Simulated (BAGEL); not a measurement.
# The cost of calculations on CH6BNSi

CH6BNSi (SMILES [BH3-][N+]#C[SiH3]) has 10 atoms, and is taken here as neutral and with spin multiplicity 1. A run at the B3LYP/def2-SVP level (90 basis functions) finished in 9.3 s in BAGEL, on 1 thread of an Arm Neoverse V2. Every run below took under ten seconds.

Neighbour distances include: Si–C 1.86 Å, C–N 1.16 Å, B–N 1.44 Å, Si–H 1.46 Å. Single points, computed with BAGEL 1.2.2. Settings: def2-SVP (90 functions); density fitting with qzvpp-jkfit. Hardware for each run: 1 thread of an Arm Neoverse V2.
- HF: 1.4 s; energy −409.19992 hartree, HOMO–LUMO gap 12.92 eV, dipole 7.61 D
- B3LYP: 9.3 s; energy −410.61943 hartree, HOMO–LUMO gap 6.06 eV, dipole 6.24 D
- PBE0: 8.4 s; energy −410.31024 hartree, HOMO–LUMO gap 6.46 eV, dipole 6.25 D

No ratio to HF is drawn for B3LYP or PBE0, because of a very short run.

The B3LYP run was launched with `BAGEL_NUM_THREADS=1 BAGEL input.json > input.out`.

Each time is the wall time of a single run on a host shared with other jobs, which makes it rough. Results belong to these settings; their convergence is not shown here.
